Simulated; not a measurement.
Timings for W6: PBE, MP2 and more

W6 has 6 atoms, and is taken here with a charge of +1 and with spin multiplicity 4, which need not be its ground state. A run at the MP2/def2-TZVP level (240 basis functions) needed 58 s, on 4 threads of an Arm Neoverse V2, building on an earlier run. Every run below took under five minutes.

Neighbour distances: W–W 2.39 to 3.91 Å. Single points, computed with an electronic-structure code. Settings: def2-TZVP (240 functions); unrestricted; no search from other starts; core potential; started from an earlier run. Each run used 4 threads of an Arm Neoverse V2.

Method     Energy (hartree)  Correlation energy (hartree)  Wall time  Notes
PBE-D4     −402.59400        –                             18 s
r²SCAN-D4  −402.46957        –                             54 s
HSE06-D4   −402.17535        –                             1.8 min
PBE0-D4    −402.17013        –                             2.1 min
MP2        −400.19174        −2.41148                      58 s       no frozen orbitals

No ratio to PBE-D4 is drawn for the higher levels, because of a start from an earlier run. ⟨S²⟩ of the unrestricted determinant reaches 9.00, against 3.75 for a pure spin state.

The MP2 run was launched with:
    dft run in.yaml --threads 4 --pin off --events-out ev --progress --plain --max-ram 4787MiB

Times are wall-clock times, each measured once on a shared host, where other jobs can slow it. The program was a development build of December 2026, and later builds may differ in speed. The results hold for the settings shown, and need not be converged.
